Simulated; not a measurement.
# NaBe: results and run times by method

NaBe has 2 atoms, and is taken here with a charge of −1 and with spin multiplicity 3, which need not be its ground state. A run at the full CI/aug-cc-pVTZ level (96 basis functions) finished in 1.9 min, on 1 thread of an AMD EPYC 7B13 (Zen 3). Every run below took under five minutes.

Neighbour distances: Na–Be 2.82 Å. Single points, computed with an electronic-structure code. Each one ran with 1 thread of an AMD EPYC 7B13 (Zen 3).

| Method | Basis | Energy (hartree) | Correlation energy (hartree) | Wall time | Notes |
| --- | --- | --- | --- | --- | --- |
| PBE | aug-cc-pVTZ (96 functions) | −176.82117 | – | 23 s | unrestricted |
| r²SCAN | aug-cc-pVTZ (96 functions) | −176.92563 | – | 37 s | unrestricted |
| HF | aug-cc-pVTZ (96 functions) | −176.43082 | – | 7.5 s | unrestricted |
| HSE06 | aug-cc-pVTZ (96 functions) | −176.83273 | – | 38 s | unrestricted |
| PBE0 | aug-cc-pVTZ (96 functions) | −176.83899 | – | 25 s | unrestricted |
| ωB97M-V | aug-cc-pVTZ (96 functions) | −176.93087 | – | 54 s | unrestricted |
| B2PLYP | aug-cc-pVTZ (96 functions) | −176.82387 | – | 39 s | 6 frozen orbitals; unrestricted |
| MP2 | def2-SVPD (30 functions) | −176.56389 | −0.02741 | 0.75 s | no frozen orbitals; restricted open-shell; scalar-relativistic |
| RPA@PBE | aug-cc-pVTZ (96 functions) | −176.54661 | −0.13573 | 36 s | 6 frozen orbitals; unrestricted |
| CCSD | 6-31++G** (42 functions) | −176.45841 | −0.05119 | 4.8 s | 6 frozen orbitals; restricted open-shell; also forces |
| CCSDT | STO-3G (14 functions) | −173.87507 | −0.03189 | 0.87 s | 6 frozen orbitals; unrestricted; also forces |
| CCSDT(Q) | cc-pVDZ (32 functions) | −176.46768 | −0.05430 | 13 s | 6 frozen orbitals; restricted open-shell; also forces |
| full CI | aug-cc-pVTZ (96 functions) | −176.48917 | – | 1.9 min | 6 frozen orbitals; restricted open-shell |

No ratio to PBE/aug-cc-pVTZ is drawn for the higher levels, because of different settings or searches for a lower state. The highest filled level lies above zero in at least one run, where the extra charge is then held only by the finite basis. The T1 diagnostic reaches 0.050, so coupled cluster is less dependable here than usual.

Another geometry was used too. No bond of normal length joins Be and Na, which come within 3.88 Å. The geometry need not be a minimum. Single points, run with an electronic-structure code. Each run used 1 thread of an Arm Neoverse V1.

| Method | Basis | Energy (hartree) | Wall time | Notes |
| --- | --- | --- | --- | --- |
| PBE | aug-cc-pVTZ (96 functions) | −176.81427 | 26 s | unrestricted |
| SC-NEVPT2(4,9) | 6-31G* (34 functions) | −176.43935 | 5.5 s | frozen core; restricted open-shell |

No cost ratio is given, since the runs differ in settings. The highest filled level lies above zero in at least one run, where the extra charge is then held only by the finite basis.

The full CI/aug-cc-pVTZ run was launched with `dft run in.yaml --threads 1 --pin off --events-out ev --progress --plain --max-ram 2393MiB`.

Each time is the wall time of a single run on a host shared with other jobs, which makes it rough. The times of the program are those of a development build of December 2026. Unless noted, its times include a search for a lower state from other starts. The results hold for the settings shown, and need not be converged.
